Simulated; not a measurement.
# What PBE and CCSD(T) cost for Fe2O2

Fe2O2 has 4 atoms, and is taken here as neutral and with spin multiplicity 1. A run at the CCSD(T)/def2-TZVP level (152 basis functions) took 2.4 min, on 4 threads of an Arm Neoverse V1, building on an earlier run. Every run below took under five minutes.

Neighbour distances: Fe–Fe 2.20 Å, Fe–O 1.88 Å, O–O 1.45 Å. Single points, computed with an electronic-structure code. Settings: def2-TZVP (152 functions); no search from other starts; started from an earlier run. Each one ran with 4 threads of an Arm Neoverse V1.
- PBE-D4 (also forces): 2.3 s; energy −2677.16553 hartree, HOMO–LUMO gap 0.31 eV, dipole 2.10 D
- r²SCAN-D4: 4.5 s; energy −2677.61268 hartree, HOMO–LUMO gap 0.71 eV
- B3LYP-D4: 7.5 s; energy −2677.76877 hartree, HOMO–LUMO gap 2.72 eV
- BHLYP-D4: 9.0 s; energy −2677.47512 hartree, HOMO–LUMO gap 4.67 eV
- PBE0-D4: 8.0 s; energy −2677.06519 hartree, HOMO–LUMO gap 3.40 eV
- CCSD(T) (12 frozen orbitals): 2.4 min; energy −2675.75204 hartree, correlation energy −1.55062 hartree

No ratio to PBE-D4 is drawn for the higher levels, since the runs differ in settings. The T1 diagnostic reaches 0.099, so coupled cluster is less dependable here than usual.

The CCSD(T) run was launched with `dft run in.yaml --threads 4 --pin off --events-out ev --progress --plain --max-ram 3916MiB`.

Times are wall-clock times, each measured once on a shared host, where other jobs can slow it. The times of the program are those of a development build of December 2026. The results hold for the settings shown, and need not be converged.
